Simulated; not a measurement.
# Timings for Si4PH11O: HF and r²SCAN

Si4PH11O (SMILES [SiH3]O[SiH]([SiH3])[SiH2]P) has 17 atoms, and is taken here as neutral and with spin multiplicity 1. A run at the r²SCAN-D4/def2-SVP level (159 basis functions) took 2.9 s, on 4 threads of an Arm Neoverse V1. Every run below took under ten seconds.

Neighbour distances include: Si–P 2.25 Å, Si–Si 2.32 to 2.33 Å, Si–O 1.62 to 1.64 Å, P–H 1.38 Å. Single points, run with an electronic-structure code. Each run used 4 threads of an Arm Neoverse V1.

| Method | Basis | Energy (hartree) | Wall time | Notes |
| --- | --- | --- | --- | --- |
| r²SCAN-D4 | def2-SVP (159 functions) | −1580.51332 | 2.9 s | no search from other starts |
| HF | STO-3G (61 functions) | −1559.63673 | 0.26 s |  |

No cost ratio is given, since the runs differ in settings.

The r²SCAN-D4/def2-SVP run was launched with `dft run input.yaml --threads 4 --pin off --max-ram 7830MiB --events-out events.jsonl --progress --plain --runs-dir runs`.

Each time is the wall time of a single run on a shared host, where other jobs can slow it. The program was a development build of December 2026, and later builds may differ in speed. Unless noted, its times include a search for a lower state from other starts. The results hold for the settings shown, and need not be converged.
